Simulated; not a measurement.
# What r²SCAN and CCSD(T) cost for C5H5NO

C5H5NO (SMILES N=CC1C=CC1=O) has 12 atoms, and is taken here as neutral and with spin multiplicity 1. A run at the CCSD(T)/def2-SVP level (123 basis functions) needed 25 s, on 2 threads of an Arm Neoverse V1. Every run below took under a minute.

Neighbour distances include: C–O 1.20 Å, C–N 1.28 Å, C–C 1.36 to 1.60 Å, N–H 1.04 Å. Single points, computed with an electronic-structure code. Each one ran with 2 threads of an Arm Neoverse V1.

| Method | Basis | Energy (hartree) | Correlation energy (hartree) | Wall time | Notes |
| --- | --- | --- | --- | --- | --- |
| MP2 | def2-TZVPP (287 functions) | −322.81191 | −1.21167 | 12 s | 7 frozen orbitals |
| CCSD(T) | def2-SVP (123 functions) | −322.30429 | −1.07493 | 25 s | 7 frozen orbitals |

No ratio is drawn from the two times, since the runs differ in settings.

Another geometry was used too. Neighbour distances include: C–O 1.19 Å, C–N 1.25 Å, C–C 1.34 to 1.56 Å, N–H 1.02 Å. Single point, computed with an electronic-structure code. Settings: def2-SVP (123 functions); no search from other starts. r²SCAN-D4 took 2.5 s on 2 threads of an Arm Neoverse V1. Result: energy −323.00620 hartree, HOMO–LUMO gap 3.30 eV.

The CCSD(T)/def2-SVP run was launched with `dft run input.yaml --threads 2 --pin off --max-ram 5220MiB --events-out events.jsonl --progress --plain --runs-dir runs`.

Each time is the wall time of a single run on a shared host, where other jobs can slow it. The program was a development build of December 2026, and later builds may differ in speed. Unless noted, its times include a search for a lower state from other starts. The results hold for the settings shown, and need not be converged.
